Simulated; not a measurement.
# BeAu at 4 levels of theory: results, times and hardware

BeAu (SMILES [Be][Au]) has 2 atoms, and is taken here as neutral and with spin multiplicity 2. A geometry optimisation at the B2PLYP/def2-TZVPP level (75 basis functions) finished in 30 s, on 2 threads of an Intel Xeon at 2.5 GHz (Skylake/Cascade Lake). Every run below took under a minute.

Neighbour distances at the start: Be–Au 2.08 Å. Geometry optimisations, run with an electronic-structure code. Settings: def2-TZVPP (75 functions); unrestricted; core potential. Each run used 2 threads of an Intel Xeon at 2.5 GHz (Skylake/Cascade Lake).

| Method | Energy (hartree) | Dipole (D) | Wall time | Notes |
| --- | --- | --- | --- | --- |
| PBE-D4 | −150.46794 | 0.19 | 9.7 s |  |
| r²SCAN-D4 | −150.50497 | 0.07 | 16 s |  |
| B3LYP-D4 | −150.51296 | 0.15 | 12 s |  |
| B2PLYP | −150.30305 | – | 30 s | no frozen orbitals |

No ratio to PBE-D4 is drawn for r²SCAN-D4, B3LYP-D4 or B2PLYP, because of possibly different numbers of steps.

The B2PLYP run was launched with `dft run input.yaml --threads 2 --pin off --max-ram 5120MiB --backend cpu --events-out ev --progress --plain --runs-dir out`.

Times are wall-clock times, each measured once on a shared host, where other jobs can slow it. The program was a development build of December 2026, and later builds may differ in speed. Unless noted, its times include a search for a lower state from other starts. The results hold for the settings shown, and need not be converged.
